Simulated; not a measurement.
# Timings for CH7GeOSi: r²SCAN, CCSD(T) and more

CH7GeOSi (SMILES C[SiH+][O][GeH3]) has 11 atoms, and is taken here with a charge of +1 and with spin multiplicity 1. A run at the CCSD(T)/def2-SVP level (113 basis functions) finished in 14 s, on 2 threads of an Intel Xeon Platinum 8259CL (Cascade Lake). Every run below took under a minute.

Neighbour distances include: Ge–O 1.89 Å, Si–O 1.59 Å, Si–C 1.83 Å, Ge–H 1.54 Å. Single points, computed with an electronic-structure code. Each one ran with 2 threads of an Intel Xeon Platinum 8259CL (Cascade Lake).
- PBE0 (def2-TZVPD, 237 functions; also forces): 16 s; energy −2483.35777 hartree, HOMO–LUMO gap 6.64 eV
- MP2 (def2-TZVPP, 250 functions; 16 frozen orbitals): 10 s; energy −2481.75252 hartree, correlation energy −0.76849 hartree
- CCSD(T) (def2-SVP, 113 functions; 16 frozen orbitals): 14 s; energy −2481.16947 hartree, correlation energy −0.69846 hartree

No ratio to PBE0/def2-TZVPD is drawn for MP2/def2-TZVPP or CCSD(T)/def2-SVP, since the runs differ in settings.

Another geometry was used too. Neighbour distances include: Ge–O 1.90 Å, Si–O 1.56 Å, Si–C 1.87 Å, Ge–H 1.49 Å. Single point, computed with an electronic-structure code. Settings: def2-SVP (113 functions); no search from other starts. r²SCAN-D4 took 2.8 s on 2 threads of an Intel Xeon Platinum 8259CL (Cascade Lake). Result: energy −2483.27105 hartree, HOMO–LUMO gap 4.95 eV.

The CCSD(T)/def2-SVP run was launched with `dft run input.yaml --threads 2 --pin off --max-ram 4350MiB --events-out events.jsonl --progress --plain --runs-dir runs`.

Times are wall-clock times, each measured once on a shared host, where other jobs can slow it. The times of the program are those of a development build of December 2026. Unless noted, its times include a search for a lower state from other starts. The results hold for the settings shown, and need not be converged.
